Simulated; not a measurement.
# How long does PBE0 take for Al2H5S?

Al2H5S has 8 atoms, and is taken here with a charge of +1 and with spin multiplicity 1. A geometry optimisation at the PBE0-D4/def2-SVP level (79 basis functions) needed 50 s, on 1 thread of an AMD EPYC 9R14 (Zen 4). Every run below took under a minute.

Neighbour distances at the start: Al–S 2.30 Å, Al–H 1.52 to 1.54 Å. Geometry optimisation, run with an electronic-structure code. Settings: def2-SVP (79 functions). PBE0-D4 took 50 s on 1 thread of an AMD EPYC 9R14 (Zen 4). Result: energy −885.16643 hartree.

Neighbour distances at the start: Al–S 2.32 Å, Al–H 1.52 to 1.56 Å. Geometry optimisation, run with an electronic-structure code. Settings: def2-SVP (79 functions). PBE-D4 took 20 s on 2 threads of an Intel Xeon 6975P-C (Granite Rapids). Result: energy −885.08785 hartree.

The PBE0-D4 run was launched with `dft run input.yaml --threads 1 --pin off --max-ram 2048MiB --backend cpu --events-out ev --progress --plain --runs-dir out`.

Times are wall-clock times, each measured once on a host shared with other jobs, which makes it rough. The times of the program are those of a development build of December 2026. Unless noted, its times include a search for a lower state from other starts. Results belong to these settings; their convergence is not shown here.
